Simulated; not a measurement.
The cost of calculations on Ga12HO18

The system is a supercell of composition Ga12HO18 with a charge of +1 per cell. A run at the HSE06 level (31 atoms, 1×1×1 shifted k mesh) finished in 9.6 s, on 8 threads of an AMD EPYC 9R45 (Zen 5), building on an earlier run. Every run below took under ten seconds.

Cell: 31 atoms, edges of 9.250, 5.877 and 6.416 Å, angles of 103.3°, 103.9° and 90°, 10.61 Å³ per atom. Single points with forces, run with an electronic-structure code. Settings: a 1×1×1 shifted k mesh; no spin polarisation. Hardware for each run: 8 threads of an AMD EPYC 9R45 (Zen 5).

Method  Basis                         Gap (eV)  Largest force (eV/Å)  Wall time  Notes
LDA     PAW (an earlier set), 420 eV  4.06      0.783                 1.1 s
PBE     PAW (an earlier set), 550 eV  4.18      0.008                 1.7 s
r²SCAN  PAW (an earlier set), 500 eV  4.82      0.448                 2.0 s
HSE06   PAW (an earlier set), 420 eV  6.09      0.631                 9.6 s      started from an earlier run; also populations and analysis of states

No ratio to PBE is drawn for r²SCAN or HSE06, since the runs differ in settings. The gap is 2.03 eV wider with HSE06 than with LDA. At one k point in this cell, the results of HSE06 may be off.

The HSE06 run was launched with:
    dft run input.yaml --threads 8 --pin off --max-ram 18841MiB --backend cpu --events-out ev --progress --plain --runs-dir out

Each time is the wall time of a single run on a shared host, where other jobs can slow it. The program was a development build of December 2026, and later builds may differ in speed. Gaps lie between the cell's highest filled and lowest empty level on the k mesh. The 1×1×1 mesh is coarse, and a denser one would cost more. The results hold for the settings shown, and need not be converged.
